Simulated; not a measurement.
What PBE and RPA@PBE cost for La6

La6 has 6 atoms, and is taken here as neutral and with spin multiplicity 1. A run at the RPA@PBE/def2-TZVP level (240 basis functions) finished in 80 s, on 4 threads of an Intel Xeon Platinum 8259CL (Cascade Lake), building on an earlier run. Every run below took under five minutes.

Neighbour distances: La–La 3.25 to 3.90 Å. Single points, run with an electronic-structure code. Settings: def2-TZVP (240 functions); no search from other starts; core potential; started from an earlier run. Each run used 4 threads of an Intel Xeon Platinum 8259CL (Cascade Lake).

Method     Energy (hartree)  Correlation energy (hartree)  HOMO–LUMO gap (eV)  Dipole (D)  Wall time  Notes
LDA        −188.99977        –                             0.22                –           5.5 s
PBE-D4     −189.48078        –                             0.27                –           10 s
r²SCAN-D4  −189.39125        –                             0.43                0.53        24 s       also forces
PBE0-D4    −189.29322        –                             1.37                –           16 s
PBE-QIDH   −188.86744        –                             –                   –           33 s       no frozen orbitals
MP2        −188.11246        −1.57222                      –                   –           62 s       no frozen orbitals
RPA@PBE    −188.62450        −2.21585                      –                   –           80 s       no frozen orbitals

No ratio to PBE-D4 is drawn for the higher levels, because of different settings or a start from an earlier run.

The RPA@PBE run was launched with:
    dft run in.yaml --threads 4 --pin off --events-out ev --progress --plain --max-ram 4787MiB

Each time is the wall time of a single run on a shared host, where other jobs can slow it. The program was a development build of December 2026, and later builds may differ in speed. Results belong to these settings; their convergence is not shown here.
